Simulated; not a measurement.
# Timings for RuP4: PBE and r²SCAN

The system is a crystal of composition RuP4. A run at the r²SCAN level (10 atoms, 8×8×6 k mesh) finished in 2.2 min, on 2 threads of an Arm Neoverse V1. Every run below took under five minutes.

Cell: 10 atoms, space group P2_1/c, edges of 4.693, 4.686 and 7.122 Å, angles of 90°, 99.5° and 90°, 15.45 Å³ per atom. Single points with forces and stress, computed with an electronic-structure code. Settings: no spin polarisation.

| Method | Basis | k mesh | Gap (eV) | Pressure (GPa) | Largest force (eV/Å) | Wall time | Hardware | Notes |
| --- | --- | --- | --- | --- | --- | --- | --- | --- |
| PBE | PAW, 420 eV | 4×4×4 | 0.79 | 2.3 | 0.307 | 11 s | 1 thread, Arm Neoverse V2 |  |
| r²SCAN | PAW, 500 eV | 8×8×6 | 0.99 | 0.6 | 0.121 | 2.2 min | 2 threads, Arm Neoverse V1 | also Bader charges and fields on a grid |

No cost ratio is given, since the runs differ in hardware and settings.

The r²SCAN run was launched with `dft run input.yaml --threads 2 --pin off --max-ram 5120MiB --backend cpu --events-out ev --progress --plain --runs-dir out`.

Each time is the wall time of a single run on a shared host, where other jobs can slow it. The program was a development build of December 2026, and later builds may differ in speed. Gaps are read on the k mesh, which can miss the band edges. The results hold for the settings shown, and need not be converged.
